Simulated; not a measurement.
# How long does MP2 take for C3H3BO?

C3H3BO (SMILES C#CCB=O) has 8 atoms, and is taken here as neutral and with spin multiplicity 1. A run at the MP2/def2-TZVPP level (197 basis functions) finished in 5.4 s, on 1 thread of an Arm Neoverse V1.

Neighbour distances: B–O 1.20 Å, C–C 1.21 to 1.46 Å, B–C 1.55 Å, C–H 1.07 to 1.10 Å. Single points, run with an electronic-structure code. Each run used 1 thread of an Arm Neoverse V1.
- PBE0 (def2-TZVPD, 215 functions; also forces): 10 s; energy −215.99968 hartree, HOMO–LUMO gap 8.03 eV, dipole 3.37 D
- MP2 (def2-TZVPP, 197 functions; 5 frozen orbitals): 5.4 s; energy −215.75739 hartree, correlation energy −0.78622 hartree
- CCSD(T) (def2-SVP, 85 functions; 5 frozen orbitals): 6.9 s; energy −215.42238 hartree, correlation energy −0.69688 hartree

No ratio to PBE0/def2-TZVPD is drawn for MP2/def2-TZVPP or CCSD(T)/def2-SVP, since the runs differ in settings.

Another geometry was used too. Neighbour distances: B–O 1.19 Å, C–C 1.20 to 1.45 Å, B–C 1.56 Å, C–H 1.05 to 1.09 Å. Single point, computed with an electronic-structure code. Settings: def2-SVP (85 functions); no search from other starts. r²SCAN-D4 took 2.0 s on 1 thread of an Arm Neoverse V1. Result: energy −215.88730 hartree.

The MP2/def2-TZVPP run was launched with `dft run input.yaml --threads 1 --pin off --max-ram 2610MiB --events-out events.jsonl --progress --plain --runs-dir runs`.

Times are wall-clock times, each measured once on a shared host, where other jobs can slow it. The times of the program are those of a development build of December 2026. Unless noted, its times include a search for a lower state from other starts. Results belong to these settings; their convergence is not shown here.
